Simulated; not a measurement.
# ZrGe12 at 6 levels of theory: results, times and hardware

ZrGe12 has 13 atoms, and is taken here with a charge of +1 and with spin multiplicity 2. A run at the RPA@PBE/def2-SVP level (415 basis functions) took 16 s, on one NVIDIA H100 GPU and 2 threads of an AMD EPYC 7R13 (Zen 3), building on an earlier run. Every run below took under a minute.

Neighbour distances: Zr–Ge 2.80 to 3.62 Å, Ge–Ge 2.52 to 2.97 Å. Single points, run with an electronic-structure code. Settings: unrestricted; no search from other starts; core potential; started from an earlier run. Each run used one NVIDIA H100 GPU and 2 threads of an AMD EPYC 7R13 (Zen 3).
- PBE-D4 (def2-SVP, 415 functions; density fitting): 6.0 s; energy −24964.45270 hartree
- r²SCAN-D4 (def2-TZVP, 616 functions; density fitting): 12 s; energy −24971.16670 hartree
- HF (def2-TZVP, 616 functions; density fitting): 27 s; energy −24950.79738 hartree
- PBE0-D4 (def2-SVP, 415 functions; density fitting): 11 s; energy −24964.98171 hartree
- MP2 (def2-SVP, 415 functions; 108 frozen orbitals): 30 s; energy −24950.75847 hartree, correlation energy −3.15601 hartree
- RPA@PBE (def2-SVP, 415 functions; 108 frozen orbitals): 16 s; energy −24951.53802 hartree, correlation energy −4.17254 hartree

No ratio to PBE-D4/def2-SVP is drawn for the higher levels, because of different settings or a start from an earlier run. ⟨S²⟩ of the unrestricted determinant reaches 1.89, against 0.75 for a pure spin state.

The RPA@PBE/def2-SVP run was launched with `dft run in.yaml --threads 2 --pin off --events-out ev --progress --plain --max-ram 32768MiB --backend cuda --devices 0, --max-vram 18GiB`.

Each time is the wall time of a single run on a host shared with other jobs, which makes it rough. Other jobs may have used the GPU too. The times of the program are those of a development build of December 2026. Results belong to these settings; their convergence is not shown here.
